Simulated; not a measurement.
# The cost of calculations on Ge63P

The system is a supercell of composition Ge63P with a charge of −1 per cell. A run at the HSE06 level (64 atoms, 1×1×1 shifted k mesh) finished in 60 s, on one NVIDIA GB300 GPU and 8 threads of an Arm Neoverse V2. Every run below took under five minutes.

Cell: 64 atoms, edges of 11.351 Å, angles of 90°, 22.85 Å³ per atom. Single points with forces, populations and analysis of states, run with an electronic-structure code. Settings: a 1×1×1 shifted k mesh; no spin polarisation; symmetry off. Each run used one NVIDIA GB300 GPU and 8 threads of an Arm Neoverse V2.

| Method | Basis | Gap (eV) | Largest force (eV/Å) | Wall time |
| --- | --- | --- | --- | --- |
| r²SCAN | PAW, 500 eV | 0.56 | 0.046 | 8.2 s |
| HSE06 | PAW, 420 eV | – | 0.038 | 60 s |

No cost ratio is given, since the runs differ in settings. At one k point in this cell, the results of HSE06 may be off.

The HSE06 run was launched with `dft run in.yaml --threads 8 --pin off --max-ram 118750MiB --runs-dir r --events-out ev --progress --plain --backend cuda --devices 0,`.

Each time is the wall time of a single run on a host shared with other jobs, which makes it rough. Other jobs may have used the GPU too. The times of the program are those of a development build of December 2026. Gaps lie between the cell's highest filled and lowest empty level on the k mesh. The results hold for the settings shown, and need not be converged.
